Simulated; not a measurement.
# Timings for Sn2Si2H3F: r²SCAN and PBE0

Sn2Si2H3F has 8 atoms, and is taken here as neutral and with spin multiplicity 3, which need not be its ground state. A run at the PBE0/def2-SVPD level (159 basis functions) took 38 s, on 2 threads of an Intel Xeon Platinum 8259CL (Cascade Lake). Every run below took under a minute.

Neighbour distances include: Sn–Si 2.62 to 3.10 Å, Sn–F 2.17 to 2.18 Å, Si–Si 2.37 Å, Sn–H 2.03 Å. Single point, computed with an electronic-structure code. Settings: def2-SVPD (159 functions); unrestricted; core potential. PBE0 took 38 s on 2 threads of an Intel Xeon Platinum 8259CL (Cascade Lake). Result: energy −1108.63068 hartree.

Neighbour distances include: Sn–Si 2.62 to 3.10 Å, Sn–F 2.17 to 2.18 Å, Si–Si 2.37 Å, Sn–H 2.03 Å. Single point, computed with an electronic-structure code. Settings: def2-SVP (117 functions); unrestricted; no search from other starts; core potential. r²SCAN-D4 took 8.7 s on 2 threads of an Intel Xeon Platinum 8259CL (Cascade Lake). Result: energy −1109.01317 hartree.

The PBE0/def2-SVPD run was launched with `dft run input.yaml --threads 2 --pin off --max-ram 4350MiB --events-out events.jsonl --progress --plain --runs-dir runs`.

Times are wall-clock times, each measured once on a host shared with other jobs, which makes it rough. The times of the program are those of a development build of December 2026. Unless noted, its times include a search for a lower state from other starts. The results hold for the settings shown, and need not be converged.
